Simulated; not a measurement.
# Timings for LiZr4N: PBE and r²SCAN

The system is a crystal of composition LiZr4N. A run at the r²SCAN level (6 atoms, 12×12×12 k mesh) took 3.5 min, on 1 thread of an AMD EPYC (Zen 3).

Cell: 6 atoms, space group R-3m, edges of 13.676 Å, angles of 13.4°, 19.81 Å³ per atom. Single points with forces and stress, run with an electronic-structure code. Settings: a 12×12×12 k mesh; no spin polarisation. Each one ran with 1 thread of an AMD EPYC (Zen 3).

| Method | Basis | Gap (eV) | Pressure (GPa) | Largest force (eV/Å) | Wall time | Notes |
| --- | --- | --- | --- | --- | --- | --- |
| PBE | PAW, 420 eV | none | 0.0 | 0.001 | 6.7 min | also bands on a path, DOS, Bader charges, populations and fields on a grid |
| r²SCAN | PAW, 500 eV | none | 0.0 | 0.075 | 3.5 min |  |

No ratio is drawn from the two times, since the runs differ in settings.

The r²SCAN run was launched with `dft run input.yaml --threads 1 --pin off --max-ram 2560MiB --backend cpu --events-out ev --progress --plain --runs-dir out`.

Times are wall-clock times, each measured once on a host shared with other jobs, which makes it rough. The program was a development build of December 2026, and later builds may differ in speed. The results hold for the settings shown, and need not be converged.
